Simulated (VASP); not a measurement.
# Timings for Be: PBE, r²SCAN and more

The system is a crystal of composition Be. A run at the r²SCAN level (2 atoms, 13×13×13 k mesh) needed 6.8 min in VASP, with 1 MPI rank on an Intel Xeon Platinum 8259CL (Cascade Lake). Every run below took under ten minutes.

Cell: 2 atoms, space group Fd-3m, edges of 3.416 Å, angles of 60°, 14.09 Å³ per atom. Single points, computed with VASP 6.6.1. Settings: plane waves to 520 eV with PAW (Be).

| Method | k mesh | Gap (eV) | Pressure (GPa) | Wall time | Hardware | Notes |
| --- | --- | --- | --- | --- | --- | --- |
| LDA | 10×10×10 | none | 0.1 | 7.0 s | 1 MPI rank, Intel Xeon 6975P-C (Granite Rapids) | no spin polarisation; also fields on a grid |
| PBE | 13×13×13 | none | 2.0 | 30 s | 1 MPI rank, AMD EPYC 7R13 (Zen 3) | no spin polarisation |
| r²SCAN | 13×13×13 | none | 2.9 | 6.8 min | 1 MPI rank, Intel Xeon Platinum 8259CL (Cascade Lake) | spin-polarised; also populations and field gradients |

No ratio to PBE is drawn for r²SCAN, since the runs differ in hardware and settings. The time of r²SCAN includes a first step with PBE, which took 88 s. A busy host probably lengthened the run of LDA.

Starting cell: 2 atoms, space group Fd-3m, edges of 3.498 Å, angles of 60°, 15.14 Å³ per atom. Relaxation of cell and atoms, run with VASP 6.6.1. Settings: plane waves to 660 eV with PAW (Be); a 14×14×14 k mesh; no spin polarisation. r²SCAN took 2.8 min with 1 MPI rank on an AMD EPYC (Zen 5). Result: relaxed volume 15.01 Å³/atom, no gap.

The time of r²SCAN includes a first relaxation with PBE, which took 26 s.

Each step of the r²SCAN (single point) run was launched with `mpirun -np 1 vasp_std > vasp.out`.

Each time is the wall time of a single run on a host shared with other jobs, which makes it rough. The results hold for the settings shown, and need not be converged.
